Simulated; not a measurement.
How long does RPA@PBE take for Hg4S3?

Hg4S3 has 7 atoms, and is taken here as neutral and with spin multiplicity 1. A run at the RPA@PBE/def2-TZVP level (283 basis functions) finished in 21 s, on 4 threads of an Arm Neoverse V2, building on an earlier run. Every run below took under a minute.

Neighbour distances: Hg–Hg 2.99 to 3.08 Å, Hg–S 2.42 to 2.58 Å, S–S 2.07 Å. No bond of normal length joins Hg3S3 and Hg, which come within 3.31 Å. Single points, computed with an electronic-structure code. Settings: def2-TZVP (283 functions); no search from other starts; core potential; started from an earlier run. Each run used 4 threads of an Arm Neoverse V2.

Method      Energy (hartree)  Correlation energy (hartree)  HOMO–LUMO gap (eV)  Dipole (D)  Wall time  Notes
LDA         −1803.75790       –                             1.31                –           3.2 s
PBE-D4      −1808.35426       –                             1.34                0.60        7.5 s      also forces
r²SCAN-D4   −1808.88451       –                             1.51                –           16 s
HF          −1802.77293       –                             7.08                –           12 s
PBE0-D4     −1808.26619       –                             2.81                –           16 s
r²SCAN0-D4  −1808.62295       –                             2.93                –           22 s
MP2         −1805.12375       −2.35082                      –                   –           13 s       15 frozen orbitals
RPA@PBE     −1805.77194       −3.14438                      –                   –           21 s       15 frozen orbitals

No ratio to PBE-D4 is drawn for the higher levels, since the runs differ in settings.

The RPA@PBE run was launched with:
    dft run in.yaml --threads 4 --pin off --events-out ev --progress --plain --max-ram 4787MiB

Each time is the wall time of a single run on a shared host, where other jobs can slow it. The program was a development build of December 2026, and later builds may differ in speed. The results hold for the settings shown, and need not be converged.
